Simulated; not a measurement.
What r²SCAN and CCSD(T) cost for CH2CaSi

CH2CaSi (SMILES [CH]1=[Si+][CaH-]1) has 5 atoms, and is taken here as neutral and with spin multiplicity 1. A run at the CCSD(T)/def2-TZVPP level (137 basis functions) finished in 48 s, on 1 thread of an Intel Xeon at 2.5 GHz (Skylake/Cascade Lake).

Neighbour distances include: Ca–Si 3.05 Å, Ca–C 2.47 Å, Si–C 1.66 Å, Ca–H 2.01 Å. Single points, computed with an electronic-structure code. Hardware for each run: 1 thread of an Intel Xeon at 2.5 GHz (Skylake/Cascade Lake).

Method   Basis                       Energy (hartree)  Correlation energy (hartree)  HOMO–LUMO gap (eV)  Dipole (D)  Wall time  Notes
PBE0     def2-TZVPD (134 functions)  −1005.96661       –                             4.21                2.56        13 s       also forces
CCSD(T)  def2-TZVPP (137 functions)  −1005.19658       −0.54687                      –                   –           48 s       11 frozen orbitals

No ratio is drawn from the two times, since the runs differ in settings.

Another geometry was used too. Neighbour distances include: Ca–Si 2.75 Å, Ca–C 2.32 Å, Si–C 1.73 Å, Ca–H 1.83 Å. Single point, computed with an electronic-structure code. Settings: def2-SVP (66 functions); no search from other starts. r²SCAN-D4 took 10 s on 1 thread of an Intel Xeon at 2.5 GHz (Skylake/Cascade Lake). Result: energy −1005.97377 hartree.

A busy host probably lengthened the run of r²SCAN-D4.

The CCSD(T)/def2-TZVPP run was launched with:
    dft run input.yaml --threads 1 --pin off --max-ram 2610MiB --events-out events.jsonl --progress --plain --runs-dir runs

Times are wall-clock times, each measured once on a host shared with other jobs, which makes it rough. The times of the program are those of a development build of December 2026. Unless noted, its times include a search for a lower state from other starts. The results hold for the settings shown, and need not be converged.
